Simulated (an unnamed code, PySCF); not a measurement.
What r²SCAN and CCSD(T) cost for C3H3FO2

C3H3FO2 (SMILES O=C1CC(F)O1) has 9 atoms, and is taken here as neutral and with spin multiplicity 1. A run at the CCSD(T)/def2-SVP level (99 basis functions) took 11 s in the unnamed code, on 2 threads of an Arm Neoverse V1.

Neighbour distances: C–F 1.35 Å, C–O 1.18 to 1.43 Å, C–C 1.53 Å, C–H 1.10 Å. Single points, computed with the unnamed code. Each one ran with 2 threads of an Arm Neoverse V1.

Method   Basis                       Energy (hartree)  Correlation energy (hartree)  Wall time  Notes
MP2      def2-TZVPP (228 functions)  −365.83646        −1.18308                      4.8 s      6 frozen orbitals
CCSD(T)  def2-SVP (99 functions)     −365.20332        −0.99120                      11 s       6 frozen orbitals

No ratio is drawn from the two times, since the runs differ in settings.

Another geometry was used too. Neighbour distances: C–F 1.35 Å, C–O 1.18 to 1.42 Å, C–C 1.52 to 1.53 Å, C–H 1.09 to 1.10 Å. TDDFT calculation with polarisability, computed with PySCF 2.14.0 (with in-house routines). Settings: def2-SVPD (153 functions); density fitting; PBE0 (6 singlets and 2 triplets). Result: lowest singlet excitation 5.98 eV, HOMO–LUMO gap 8.32 eV.

Another geometry was used too. Neighbour distances: C–F 1.35 Å, C–O 1.18 to 1.42 Å, C–C 1.52 to 1.53 Å, C–H 1.09 Å. Single point, computed with the unnamed code. Settings: def2-SVP (99 functions); no search from other starts. r²SCAN-D4 took 1.8 s on 2 threads of an Arm Neoverse V1. Result: energy −365.94140 hartree.

The CCSD(T)/def2-SVP run was launched with:
    dft run input.yaml --threads 2 --pin off --max-ram 4350MiB --events-out events.jsonl --progress --plain --runs-dir runs

Each time is the wall time of a single run on a shared host, where other jobs can slow it. The unnamed code was a development build of December 2026, and later builds may differ in speed. Unless noted, its times include a search for a lower state from other starts. Results belong to these settings; their convergence is not shown here.
